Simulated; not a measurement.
# How long does r²SCAN take for AlBSiNH6?

AlBSiNH6 (SMILES B[N+]([AlH2])=[SiH2]) has 10 atoms, and is taken here with a charge of +1 and with spin multiplicity 1. A run at the r²SCAN-D4/def2-SVP level (94 basis functions) took 0.78 s, on 2 threads of an Intel Xeon 6975P-C (Granite Rapids). Every run below took under ten seconds.

Neighbour distances include: Si–N 1.69 Å, Al–N 1.95 Å, B–N 1.44 Å, Si–H 1.46 Å. Single points, computed with an electronic-structure code. Hardware for each run: 2 threads of an Intel Xeon 6975P-C (Granite Rapids).

| Method | Basis | Energy (hartree) | HOMO–LUMO gap (eV) | Wall time | Notes |
| --- | --- | --- | --- | --- | --- |
| r²SCAN-D4 | def2-SVP (94 functions) | −614.51795 | 2.45 | 0.78 s | no search from other starts |
| HF | STO-3G (34 functions) | −606.08960 | – | 0.10 s |  |

No ratio is drawn from the two times, since the runs differ in settings.

The r²SCAN-D4/def2-SVP run was launched with `dft run input.yaml --threads 2 --pin off --max-ram 4350MiB --events-out events.jsonl --progress --plain --runs-dir runs`.

Times are wall-clock times, each measured once on a shared host, where other jobs can slow it. The times of the program are those of a development build of December 2026. Unless noted, its times include a search for a lower state from other starts. Results belong to these settings; their convergence is not shown here.
